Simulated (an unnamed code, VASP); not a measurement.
# The cost of calculations on Ca2Sn

The system is a crystal of composition Ca2Sn. A run at the G₀W₀@PBE level (3 atoms, 4×4×4 k mesh) took 13 min in the unnamed code, on 2 threads of an Arm Neoverse V2.

Cell: 3 atoms, space group Fm-3m, edges of 5.335 Å, angles of 60°, 35.79 Å³ per atom. Single points, computed with the unnamed code. Settings: no spin polarisation.

| Method | Basis | k mesh | Gap (eV) | Pressure (GPa) | Wall time | Hardware | Notes |
| --- | --- | --- | --- | --- | --- | --- | --- |
| PBE | PAW, 420 eV | 4×4×4 | 0.65 | 0.3 | 0.98 s | 4 threads, Arm Neoverse N1 | also forces and stress |
| PBEsol | PAW, 420 eV | 4×4×4 | 0.62 | −0.9 | 1.0 s | 4 threads, Arm Neoverse N1 | also forces and stress |
| r²SCAN | PAW, 500 eV | 6×6×6 | 0.89 | 0.0 | 11 s | 2 threads, AMD EPYC (Zen 3) | also forces, stress and bands on a path |
| HF | PAW, 420 eV | 4×4×4 | 5.29 | 4.0 | 53 s | 2 threads, Arm Neoverse V2 | also forces, stress and bands on a path |
| HSE06 | PAW, 420 eV | 4×4×4 | 1.05 | 0.3 | 21 s | 4 threads, Arm Neoverse N1 | also forces and stress |
| PBE0 | PAW, 420 eV | 4×4×4 | 1.67 | 0.2 | 3.1 min | 2 threads, AMD EPYC (Zen 3) | also forces, stress and bands on a path |
| G₀W₀@HSE06 | PAW, 420 eV | 4×4×4 | 1.33 | – | 80 s | 1 × NVIDIA H100 + 2 threads, AMD EPYC 7R13 (Zen 3) | 588 empty bands; screening to 180 eV; contour deformation |
| G₀W₀@PBE | PAW, 420 eV | 4×4×4 | 1.11 | – | 13 min | 2 threads, Arm Neoverse V2 | 795 empty bands; screening to 220 eV; contour deformation |
| G₀W₀@r²SCAN | PAW, 500 eV | 4×4×4 | 1.27 | – | 54 s | 1 × NVIDIA H100 + 2 threads, AMD EPYC 7R13 (Zen 3) | 1142 empty bands; screening to 260 eV; contour deformation |

At the same numerical settings on the same kind of machine, HSE06 took about 21 times as long as PBEsol. No ratio to PBEsol is drawn for the other higher levels, since the runs differ in hardware and settings. The gap is 0.40 eV wider with HSE06 than with PBE. The 1.33 eV of G₀W₀@HSE06 is a quasiparticle gap; its starting point has 1.05 eV.

The cell is the same as above. Single points, computed with VASP 6.6.1. Settings: no spin polarisation. Each one ran with 1 MPI rank on an Intel Xeon Platinum 8488C (Sapphire Rapids).

| Method | Basis | k mesh | Gap (eV) | Pressure (GPa) | Notes |
| --- | --- | --- | --- | --- | --- |
| PBE | PAW (Ca_sv, Sn_d), 500 eV | 4×4×4 | 0.65 | 0.3 | also fields on a grid |
| r²SCAN | PAW (Ca_sv, Sn_d), 550 eV | 6×6×6 | 0.89 | 0.1 |  |
| HSE06 | PAW (Ca_sv, Sn_d), 400 eV | 4×4×4 | 1.04 | 0.3 |  |

The starting cell is the same as above. Relaxation of cell and atoms, computed with the unnamed code. Further output: fields on a grid. Settings: plane waves to 420 eV with PAW; a 4×4×4 k mesh; no spin polarisation. HSE06 took 41 s on 2 threads of an Arm Neoverse V2. Result: relaxed volume 36.06 Å³/atom, gap 1.05 eV.

Starting cell: 3 atoms, space group Fm-3m, edges of 5.352 Å, angles of 60°, 36.14 Å³ per atom. Relaxations of cell and atoms, computed with the unnamed code. Settings: a 6×6×6 k mesh; no spin polarisation. Each run used 2 threads of an Arm Neoverse V2.

| Method | Basis | Relaxed volume (Å³/atom) | Gap (eV) | Wall time |
| --- | --- | --- | --- | --- |
| PBEsol | PAW, 420 eV | 34.74 | 0.61 | 3.2 s |
| r²SCAN | PAW, 500 eV | 35.79 | 0.89 | 6.7 s |

No cost ratio is given, since the runs differ in settings.

The G₀W₀@PBE run was launched with `dft run input.yaml --threads 2 --pin off --max-ram 2211MiB --backend cpu --events-out ev --progress --plain --runs-dir out`.

Each time is the wall time of a single run on a host shared with other jobs, which makes it rough. Other jobs may have used the GPU too. The unnamed code was a development build of December 2026, and later builds may differ in speed. Gaps are read on the k mesh, which can miss the band edges. The results hold for the settings shown, and need not be converged.
